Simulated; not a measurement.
# Timings for Bi4O4I3Br: PBEsol, HSE06 and more

The system is a crystal of composition Bi4O4I3Br. A run at the HSE06 level (12 atoms, 4×4×2 k mesh) needed 17 min, on 4 threads of an Intel Xeon at 2.5 GHz (Skylake/Cascade Lake).

Cell: 12 atoms, space group P4mm, edges of 5.593, 5.593 and 9.219 Å, angles of 90°, 24.03 Å³ per atom. Single points with bands on a path, computed with an electronic-structure code. Settings: no spin polarisation. Each one ran with 4 threads of an Intel Xeon at 2.5 GHz (Skylake/Cascade Lake).
- PBEsol (plane waves to 420 eV with PAW; 4×4×2 mesh; also forces and stress): 35 s; gap 1.55 eV, pressure 0.0 GPa, largest force 0.003 eV/Å
- r²SCAN (plane waves to 500 eV with PAW; 6×6×4 mesh; also forces and stress): 2.3 min; gap 2.01 eV, pressure 1.4 GPa, largest force 0.137 eV/Å
- HSE06 (plane waves to 420 eV with PAW; 4×4×2 mesh): 17 min; gap 2.43 eV

No ratio to PBEsol is drawn for r²SCAN or HSE06, since the runs differ in settings. From PBEsol to HSE06 the gap goes from 1.55 to 2.43 eV.

The HSE06 run was launched with `dft run input.yaml --threads 4 --pin off --max-ram 10240MiB --backend cpu --events-out ev --progress --plain --runs-dir out`.

Times are wall-clock times, each measured once on a shared host, where other jobs can slow it. The times of the program are those of a development build of December 2026. Gaps are read on the k mesh, which can miss the band edges. Results belong to these settings; their convergence is not shown here.
